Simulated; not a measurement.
# Ta3Te6: results and run times by method

Ta3Te6 has 9 atoms, and is taken here as neutral and with spin multiplicity 2. A run at the MP2/def2-SVP level (252 basis functions) needed 95 s, on 4 threads of an Arm Neoverse V1, building on an earlier run. Every run below took under five minutes.

Neighbour distances: Ta–Ta 2.65 to 3.21 Å, Ta–Te 2.54 to 2.91 Å. Single points, run with an electronic-structure code. Settings: def2-SVP (252 functions); unrestricted; no search from other starts; core potential; started from an earlier run. Each run used 4 threads of an Arm Neoverse V1.
- LDA: 17 s; energy −1776.98936 hartree
- PBE-D4: 34 s; energy −1779.66315 hartree
- r²SCAN-D4: 95 s; energy −1780.28331 hartree
- PBE0-D4 (also forces): 2.6 min; energy −1779.59952 hartree, dipole 4.45 D
- MP2 (24 frozen orbitals): 95 s; energy −1773.04306 hartree, correlation energy −1.62745 hartree

No ratio to PBE-D4 is drawn for r²SCAN-D4, PBE0-D4 or MP2, because of different settings or a start from an earlier run. ⟨S²⟩ of the unrestricted determinant reaches 2.58, against 0.75 for a pure spin state.

The MP2 run was launched with `dft run in.yaml --threads 4 --pin off --events-out ev --progress --plain --max-ram 6963MiB`.

Each time is the wall time of a single run on a host shared with other jobs, which makes it rough. The times of the program are those of a development build of December 2026. The results hold for the settings shown, and need not be converged.
